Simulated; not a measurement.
# What r²SCAN and CCSD(T) cost for C6H5NO

C6H5NO (SMILES C#CC#CCC(=N)O) has 13 atoms, and is taken here as neutral and with spin multiplicity 1. A run at the CCSD(T)/def2-SVP level (137 basis functions) needed 64 s, on 2 threads of an Arm Neoverse V1. Every run below took under five minutes.

Neighbour distances include: C–O 1.35 Å, C–N 1.27 Å, C–C 1.23 to 1.53 Å, O–H 0.98 Å. Single points, run with an electronic-structure code. Each run used 2 threads of an Arm Neoverse V1.

| Method | Basis | Energy (hartree) | Correlation energy (hartree) | Wall time | Notes |
| --- | --- | --- | --- | --- | --- |
| MP2 | def2-TZVPP (318 functions) | −360.80112 | −1.36423 | 20 s | 8 frozen orbitals |
| CCSD(T) | def2-SVP (137 functions) | −360.22557 | −1.20101 | 64 s | 8 frozen orbitals |

No ratio is drawn from the two times, since the runs differ in settings.

Another geometry was used too. Neighbour distances include: C–O 1.34 Å, C–N 1.26 Å, C–C 1.20 to 1.52 Å, O–H 0.97 Å. Single point, computed with an electronic-structure code. Settings: def2-SVP (137 functions); no search from other starts. r²SCAN-D4 took 2.8 s on 2 threads of an Arm Neoverse V1. Result: energy −361.01434 hartree, HOMO–LUMO gap 5.03 eV.

The CCSD(T)/def2-SVP run was launched with `dft run input.yaml --threads 2 --pin off --max-ram 5220MiB --events-out events.jsonl --progress --plain --runs-dir runs`.

Times are wall-clock times, each measured once on a host shared with other jobs, which makes it rough. The program was a development build of December 2026, and later builds may differ in speed. Unless noted, its times include a search for a lower state from other starts. Results belong to these settings; their convergence is not shown here.
